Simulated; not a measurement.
What PBE and PBE0 cost for In8N8H22

In8N8H22 has 38 atoms, and is taken here with a charge of −1 and with spin multiplicity 2. A run at the PBE0-D4/def2-TZVP level (780 basis functions) needed 28 s, on one NVIDIA H100 GPU and 2 threads of an AMD EPYC 7R13 (Zen 3).

Neighbour distances: In–N 2.17 to 2.27 Å, In–H 1.74 to 1.76 Å, N–H 1.03 to 1.04 Å. Single points, run with an electronic-structure code. Settings: def2-TZVP (780 functions); unrestricted; no search from other starts; density fitting; core potential. Each one ran with one NVIDIA H100 GPU and 2 threads of an AMD EPYC 7R13 (Zen 3).

Method   Energy (hartree)  Wall time  Notes
PBE-D4   −1972.33616       15 s       started from an earlier run
PBE0-D4  −1972.34182       28 s

No cost ratio is given, since the runs differ in settings. The highest filled level lies above zero in at least one run, where the extra charge is then held only by the finite basis.

The PBE0-D4 run was launched with:
    dft run in.yaml --threads 2 --pin off --events-out ev --progress --plain --max-ram 22528MiB --backend cuda --devices 0, --max-vram 18GiB

Each time is the wall time of a single run on a host shared with other jobs, which makes it rough. Other jobs may have used the GPU too. The program was a development build of December 2026, and later builds may differ in speed. The results hold for the settings shown, and need not be converged.
